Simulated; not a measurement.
TiHOBr3 at 4 levels of theory: results, times and hardware

TiHOBr3 has 6 atoms, and is taken here as neutral and with spin multiplicity 3, which need not be its ground state. A run at the RPA@HSE06/cc-pVTZ-DK level (241 basis functions) finished in 3.9 min, on 4 threads of an Arm Neoverse V2.

Neighbour distances: Ti–Br 2.43 to 2.47 Å, Ti–O 1.68 Å, O–H 0.96 Å. Single points, computed with an electronic-structure code. Settings: unrestricted. Each one ran with 2 threads of an Arm Neoverse V2.

Method     Basis                     Energy (hartree)  Wall time  Notes
r²SCAN-D4  def2-SVP (146 functions)  −8646.74364       22 s       no search from other starts
HF         STO-3G (78 functions)     −8548.42600       36 s

No ratio is drawn from the two times, since the runs differ in settings.

Another geometry was used too. Neighbour distances: Ti–Br 2.12 to 2.44 Å, Ti–O 1.84 Å, O–H 0.87 Å. The geometry need not be a minimum. Single point, computed with an electronic-structure code. Settings: cc-pVTZ-DK (241 functions); unrestricted. RPA@HSE06 (no frozen orbitals) took 3.9 min on 4 threads of an Arm Neoverse V2. Result: energy −8743.74864 hartree, correlation energy −2.13134 hartree.

Another geometry was used too. Neighbour distances: Ti–Br 2.33 Å, Ti–O 1.74 Å, O–H 0.96 Å. Single point, computed with an electronic-structure code. Settings: def2-SVP (146 functions); unrestricted. HSE06 took 37 s on 4 threads of an Arm Neoverse V2. Result: energy −8645.62734 hartree.

The RPA@HSE06/cc-pVTZ-DK run was launched with:
    dft run in.yaml --threads 4 --pin off --events-out ev --progress --plain --max-ram 11315MiB

Times are wall-clock times, each measured once on a shared host, where other jobs can slow it. The program was a development build of December 2026, and later builds may differ in speed. Unless noted, its times include a search for a lower state from other starts. The results hold for the settings shown, and need not be converged.
